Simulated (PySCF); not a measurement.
# C5H16BNOSi: results and run times by method

C5H16BNOSi (SMILES C[N+]1(C)[BH2-]CCC1O[SiH3]) has 25 atoms, and is taken here as neutral and with spin multiplicity 1. An NMR calculation at the PBE0/pcSseg-1 level (240 basis functions) took 64 s in PySCF, on 1 thread of an Arm Neoverse V2. Every run below took under five minutes.

Neighbour distances include: Si–O 1.67 Å, C–O 1.39 Å, C–N 1.47 to 1.49 Å, B–N 1.65 Å. NMR calculations, run with PySCF 2.14.0 (with in-house routines). Settings: pcSseg-1 (240 functions); density fitting. Hardware for each run: 1 thread of an Arm Neoverse V2.

| Method | Mean C shielding (ppm) | Mean H shielding (ppm) | HOMO–LUMO gap (eV) | Wall time | Notes |
| --- | --- | --- | --- | --- | --- |
| PBE0 | 140.3 | 28.63 | 7.41 | 64 s | also field gradients |
| WP04 | 126.1 | 29.15 | 7.06 | 60 s |  |

No ratio is drawn from the two times, since the runs differ in settings.

Each time is the wall time of a single run on a host shared with other jobs, which makes it rough. The results hold for the settings shown, and need not be converged.
